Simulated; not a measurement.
# C4H2F: results and run times by method

C4H2F (SMILES [C-]#CC(=C)F) has 7 atoms, and is taken here with a charge of −1 and with spin multiplicity 1. A run at the CCSD(T)/def2-SVPD level (119 basis functions) took 13 s, on 2 threads of an Arm Neoverse V1. Every run below took under a minute.

Neighbour distances: C–F 1.40 Å, C–C 1.25 to 1.40 Å, C–H 1.09 Å. Single points, run with an electronic-structure code. Each run used 2 threads of an Arm Neoverse V1.
- PBE0 (def2-TZVPD, 206 functions; also forces): 4.5 s; energy −253.19304 hartree, HOMO–LUMO gap 5.31 eV
- MP2 (def2-TZVPPD, 222 functions; 5 frozen orbitals): 5.4 s; energy −252.93650 hartree, correlation energy −0.87528 hartree
- CCSD(T) (def2-SVPD, 119 functions; 5 frozen orbitals): 13 s; energy −252.55943 hartree, correlation energy −0.78678 hartree

No ratio to PBE0/def2-TZVPD is drawn for MP2/def2-TZVPPD or CCSD(T)/def2-SVPD, since the runs differ in settings.

Another geometry was used too. Neighbour distances: C–F 1.42 Å, C–C 1.24 to 1.39 Å, C–H 1.08 Å. Single point, computed with an electronic-structure code. Settings: def2-SVPD (119 functions); no search from other starts. r²SCAN-D4 took 1.8 s on 2 threads of an Arm Neoverse V1. Result: energy −253.06245 hartree.

The CCSD(T)/def2-SVPD run was launched with `dft run input.yaml --threads 2 --pin off --max-ram 4350MiB --events-out events.jsonl --progress --plain --runs-dir runs`.

Each time is the wall time of a single run on a shared host, where other jobs can slow it. The times of the program are those of a development build of December 2026. Unless noted, its times include a search for a lower state from other starts. The results hold for the settings shown, and need not be converged.
